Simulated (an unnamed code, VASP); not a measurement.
# PdGa: results and run times by method

The system is a crystal of composition PdGa. A relaxation of cell and atoms at the r²SCAN level (8 atoms, 8×8×8 k mesh) took 2.0 min in the unnamed code, on 4 threads of an Arm Neoverse V2.

Starting cell: 8 atoms, space group P2_13, edges of 4.962 Å, angles of 90°, 15.27 Å³ per atom. Relaxation of cell and atoms, run with the unnamed code. Settings: plane waves to 500 eV with PAW; an 8×8×8 k mesh; no spin polarisation. r²SCAN took 2.0 min on 4 threads of an Arm Neoverse V2. Result: relaxed volume 14.74 Å³/atom, no gap.

The cell is the same as at the start above. Single point with forces, stress and fields on a grid, computed with VASP 6.6.1. Settings: plane waves to 500 eV with PAW (Ga_d, Pd); a 4×4×4 k mesh; no spin polarisation. PBE result: no gap, pressure 0.0 GPa, largest force 0.021 eV/Å.

The r²SCAN run was launched with `dft run input.yaml --threads 4 --pin off --max-ram 8192MiB --backend cpu --events-out ev --progress --plain --runs-dir out`.

Times are wall-clock times, each measured once on a host shared with other jobs, which makes it rough. The unnamed code was a development build of December 2026, and later builds may differ in speed. The results hold for the settings shown, and need not be converged.
